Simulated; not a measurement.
# NS: results and run times by method

NS has 2 atoms, and is taken here with a charge of +1 and with spin multiplicity 5, which need not be its ground state. A run at the CCSDT(Q)/cc-pVTZ level (64 basis functions) needed 3.2 min, on 1 thread of an AMD EPYC. Every run below took under five minutes.

Neighbour distances: N–S 1.59 Å. Single points, computed with an electronic-structure code.

| Method | Basis | Energy (hartree) | Correlation energy (hartree) | Wall time | Hardware | Notes |
| --- | --- | --- | --- | --- | --- | --- |
| PBE | cc-pVTZ (64 functions) | −452.10391 | – | 9.5 s | 1 thread, AMD EPYC | unrestricted |
| revPBE | cc-pVTZ (64 functions) | −452.25661 | – | 10 s | 1 thread, AMD EPYC | unrestricted |
| r²SCAN | cc-pVTZ (64 functions) | −452.28801 | – | 22 s | 1 thread, AMD EPYC | unrestricted; also forces |
| HF | cc-pVTZ (64 functions) | −451.51100 | – | 4.4 s | 1 thread, AMD EPYC | unrestricted |
| B3LYP | cc-pVTZ (64 functions) | −452.35502 | – | 6.5 s | 1 thread, AMD EPYC | unrestricted |
| BHLYP | cc-pVTZ (64 functions) | −452.32933 | – | 11 s | 1 thread, AMD EPYC | unrestricted |
| ωB97M-V | cc-pVTZ (64 functions) | −452.30499 | – | 31 s | 1 thread, AMD EPYC | unrestricted; also forces |
| B2PLYP | cc-pVTZ (64 functions) | −452.17898 | – | 13 s | 1 thread, AMD EPYC | 6 frozen orbitals; unrestricted |
| MP2 | def2-mTZVP (41 functions) | −451.71264 | −0.21909 | 6.0 s | 1 thread, AMD EPYC | no frozen orbitals; unrestricted; also forces |
| RPA@PBE | cc-pVTZ (64 functions) | −451.92342 | −0.43187 | 18 s | 1 thread, AMD EPYC | 6 frozen orbitals; unrestricted |
| MRCISD+Q(4,6) | def2-SVP (32 functions) | −451.49319 | – | 13 s | 1 thread, AMD EPYC | frozen core; restricted open-shell; density fitting |
| CCSD(T) | cc-pVTZ (64 functions) | −451.77501 | −0.26399 | 32 s | 1 thread, AMD EPYC | 6 frozen orbitals; unrestricted; also forces |
| CCSD(T) | def2-QZVPP (127 functions) | −451.80508 | −0.28235 | 23 s | 4 threads, Arm Neoverse V1 | 6 frozen orbitals; unrestricted |
| CCSDT(Q) | cc-pVTZ (64 functions) | −451.77681 | −0.26579 | 3.2 min | 1 thread, AMD EPYC | 6 frozen orbitals; unrestricted |
| CCSDTQ | cc-pVDZ (32 functions) | −451.67854 | −0.20445 | 23 s | 1 × NVIDIA H100 + 2 threads, AMD EPYC 7R13 (Zen 3) | 6 frozen orbitals; unrestricted |
| full CI | 6-31G (22 functions) | −451.45824 | – | 77 s | 1 thread, Intel Xeon at 2.5 GHz | 6 frozen orbitals; restricted open-shell |

No ratio to PBE/cc-pVTZ is drawn for the higher levels, because of different hardware or settings or searches for a lower state. CCSDT(Q)/cc-pVTZ lies 1.80 millihartree below CCSD(T)/cc-pVTZ. A busy host probably lengthened the runs of B2PLYP/cc-pVTZ and MP2/def2-mTZVP.

The CCSDT(Q)/cc-pVTZ run was launched with `dft run in.yaml --threads 1 --pin off --events-out ev --progress --plain --max-ram 2393MiB`.

Times are wall-clock times, each measured once on a shared host, where other jobs can slow it. Other jobs may have used the GPU too. The times of the program are those of a development build of December 2026. Unless noted, its times include a search for a lower state from other starts. Results belong to these settings; their convergence is not shown here.
